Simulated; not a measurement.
# CH4ClFO2SW: results and run times by method

CH4ClFO2SW has 11 atoms, and is taken here with a charge of +1 and with spin multiplicity 2. A run at the CCSD(T)/def2-TZVPP level (320 basis functions) finished in 3.3 min, on one NVIDIA H100 GPU and 2 threads of an AMD EPYC 7R13 (Zen 3). Every run below took under five minutes.

Neighbour distances include: W–Cl 2.30 Å, W–S 2.11 Å, W–F 1.88 Å, W–O 1.84 to 1.90 Å. Single points, computed with an electronic-structure code. Settings: unrestricted; core potential. Each run used one NVIDIA H100 GPU and 2 threads of an AMD EPYC 7R13 (Zen 3).

| Method | Basis | Energy (hartree) | Correlation energy (hartree) | Wall time | Notes |
| --- | --- | --- | --- | --- | --- |
| PBE-D4 | def2-TZVPP (320 functions) | −1215.74565 | – | 39 s |  |
| r²SCAN-D4 | def2-TZVPP (320 functions) | −1216.19519 | – | 36 s |  |
| B3LYP-D4 | def2-TZVPP (320 functions) | −1216.39991 | – | 23 s |  |
| PBE0-D4 | def2-TZVPP (320 functions) | −1215.72681 | – | 25 s |  |
| ωB97M-V | def2-TZVPP (320 functions) | −1216.08363 | – | 32 s |  |
| B2PLYP | def2-TZVPP (320 functions) | −1215.77176 | – | 27 s | 14 frozen orbitals |
| MP2 | def2-QZVPP (569 functions) | −1214.73087 | −1.91075 | 55 s | 14 frozen orbitals |
| CCSD(T) | def2-TZVPP (320 functions) | −1214.61137 | −1.83045 | 3.3 min | 14 frozen orbitals |

No ratio to PBE-D4/def2-TZVPP is drawn for the higher levels, because of different settings or searches for a lower state.

The CCSD(T)/def2-TZVPP run was launched with `dft run in.yaml --threads 2 --pin off --events-out ev --progress --plain --max-ram 32768MiB --backend cuda --devices 0, --max-vram 18GiB`.

Times are wall-clock times, each measured once on a host shared with other jobs, which makes it rough. Other jobs may have used the GPU too. The program was a development build of December 2026, and later builds may differ in speed. Unless noted, its times include a search for a lower state from other starts. Results belong to these settings; their convergence is not shown here.
